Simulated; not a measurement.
# How long does PBE0 take for CH6NOSc?

CH6NOSc has 10 atoms, and is taken here with a charge of +1 and with spin multiplicity 2. A run at the PBE0-D3(BJ)-ATM/STO-3G level (39 basis functions) finished in 1.6 s, on 4 threads of an Arm Neoverse V1. Every run below took under a minute.

Neighbour distances include: Sc–O 1.87 Å, Sc–N 1.98 Å, Sc–C 2.21 Å, O–H 0.95 Å. Single point, computed with an electronic-structure code. Settings: cc-pVTZ-DK (242 functions); unrestricted. revPBE-D3(BJ)-ATM took 30 s on 4 threads of an Arm Neoverse V1. Result: energy −935.80772 hartree.

Another geometry was used too. Neighbour distances include: Sc–O 2.33 Å, Sc–N 2.48 Å, Sc–C 2.76 Å, O–H 1.19 Å. No bond of normal length joins CH3NOSc, H, H and H, which come within 1.37 Å. The geometry need not be a minimum. Single point, computed with an electronic-structure code. Settings: STO-3G (39 functions); unrestricted. PBE0-D3(BJ)-ATM took 1.6 s on 4 threads of an Arm Neoverse V1. Result: energy −921.63311 hartree.

The PBE0-D3(BJ)-ATM/STO-3G run was launched with `dft run in.yaml --threads 4 --pin off --events-out ev --progress --plain --max-ram 10444MiB`.

Each time is the wall time of a single run on a shared host, where other jobs can slow it. The program was a development build of December 2026, and later builds may differ in speed. Unless noted, its times include a search for a lower state from other starts. Results belong to these settings; their convergence is not shown here.
